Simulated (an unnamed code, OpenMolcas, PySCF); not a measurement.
# How long does full CI take for PO2?

PO2 (SMILES [O]P=O) has 3 atoms, and is taken here as neutral and with spin multiplicity 2. A run at the full CI/STO-3G level (19 basis functions) needed 2.8 s in the unnamed code, on 1 thread of an Arm Neoverse V2.

Neighbour distances: P–O 1.46 to 1.83 Å. The geometry need not be a minimum. Single points, run with the unnamed code. Settings: STO-3G (19 functions); unrestricted. Each one ran with 1 thread of an Arm Neoverse V2.

| Method | Energy (hartree) | Correlation energy (hartree) | Wall time | Notes |
| --- | --- | --- | --- | --- |
| BLYP | −485.67911 | – | 2.7 s |  |
| PBE | −485.43160 | – | 2.5 s |  |
| r²SCAN | −485.68179 | – | 4.2 s |  |
| HF | −484.50268 | – | 0.65 s |  |
| B3LYP | −485.72099 | – | 1.9 s |  |
| HSE06 | −485.45707 | – | 2.4 s |  |
| ωB97M-V | −485.75810 | – | 26 s |  |
| B2PLYP | −485.39953 | – | 3.9 s | 7 frozen orbitals |
| MP2 | −484.57552 | −0.07284 | 1.0 s | 7 frozen orbitals |
| RPA@PBE | −484.73593 | −0.34374 | 3.6 s | 7 frozen orbitals |
| CCSD(T) | −484.63936 | −0.13669 | 1.2 s | 7 frozen orbitals |
| CCSDT | −484.64180 | −0.13912 | 2.0 s | 7 frozen orbitals |
| CCSDT(Q) | −484.64247 | −0.13979 | 4.2 s | 7 frozen orbitals |
| CCSDTQ | −484.64221 | −0.13954 | 65 s | 7 frozen orbitals |
| full CI | −484.65997 | – | 2.8 s | 7 frozen orbitals |

No ratio to PBE is drawn for the higher levels, because of different settings or searches for a lower state. ⟨S²⟩ of the unrestricted determinant reaches 1.39, against 0.75 for a pure spin state. CCSDTQ lies 2.85 millihartree below CCSD(T). The T1 diagnostic reaches 0.075, so coupled cluster is less dependable here than usual.

Another geometry was used too. Neighbour distances: P–O 1.46 Å. Single points, run with PySCF 2.14.0. Settings: STO-6G (19 functions); unrestricted. Hardware for each run: 1 thread of an Arm Neoverse V1.

| Method | Energy (hartree) | Correlation energy (hartree) | Dipole (D) | Notes |
| --- | --- | --- | --- | --- |
| PBE | −489.50472 | – | 0.91 |  |
| r²SCAN | −489.76480 | – | 1.02 |  |
| B3LYP | −489.79584 | – | 1.04 |  |
| B2PLYP | −489.46932 | – | – | 7 frozen orbitals |
| MP2 | −488.66968 | −0.17873 | – | 7 frozen orbitals |
| CISD | −488.66120 | −0.17025 | – | 7 frozen orbitals |
| CCSD(T) | −488.69221 | −0.20126 | – | 7 frozen orbitals |
| CCSDT | −488.69393 | −0.20298 | – | 7 frozen orbitals |

CCSDT lies 1.72 millihartree below CCSD(T).

The geometry is the same as just above. Single points, run with OpenMolcas 26.06. Settings: STO-3G (19 functions); unrestricted. Each one ran with 1 thread of an Arm Neoverse V1.

| Method | Energy (hartree) | Dipole (D) |
| --- | --- | --- |
| PBE | −485.42309 | 0.84 |
| r²SCAN | −485.67656 | 0.94 |
| PBE0 | −485.46270 | 0.98 |

The full CI/STO-3G run was launched with `dft run job.yaml --threads 1 --pin off --max-ram 2610MiB --events-out events.jsonl --progress --plain --runs-dir runs`.

Each time is the wall time of a single run on a shared host, where other jobs can slow it. The unnamed code was a development build of December 2026, and later builds may differ in speed. Unless noted, its times include a search for a lower state from other starts. Results belong to these settings; their convergence is not shown here.
